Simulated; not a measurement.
# CH5SSi: results and run times by method

CH5SSi has 8 atoms, and is taken here with a charge of −1 and with spin multiplicity 1. A run at the CCSD(T)/def2-TZVPPD level (221 basis functions) needed 80 s, on 2 threads of an Arm Neoverse V1.

Neighbour distances include: Si–S 2.26 Å, Si–C 1.75 Å, S–H 1.35 Å, C–H 1.09 Å. No bond of normal length joins CH3SSi and H2, which come within 2.66 Å. Single points, computed with an electronic-structure code. Settings: def2-TZVPPD (221 functions). Each run used 2 threads of an Arm Neoverse V1.
- PBE-D4: 2.7 s; energy −728.45465 hartree
- r²SCAN-D4: 6.0 s; energy −728.74571 hartree
- B3LYP-D4: 4.2 s; energy −728.88640 hartree
- PBE0-D4: 3.9 s; energy −728.51523 hartree, HOMO–LUMO gap 4.42 eV
- ωB97M-V: 14 s; energy −728.75136 hartree
- CCSD(T) (11 frozen orbitals): 80 s; energy −727.81859 hartree, correlation energy −0.58244 hartree

On like hardware and at like settings, r²SCAN-D4 took about 2.2 times as long as PBE-D4, ωB97M-V about 5.2 times and CCSD(T) about 29 times.

The CCSD(T) run was launched with `dft run in.yaml --threads 2 --pin off --events-out ev --progress --plain --max-ram 4352MiB`.

Each time is the wall time of a single run on a host shared with other jobs, which makes it rough. The times of the program are those of a development build of December 2026. Unless noted, its times include a search for a lower state from other starts. The results hold for the settings shown, and need not be converged.
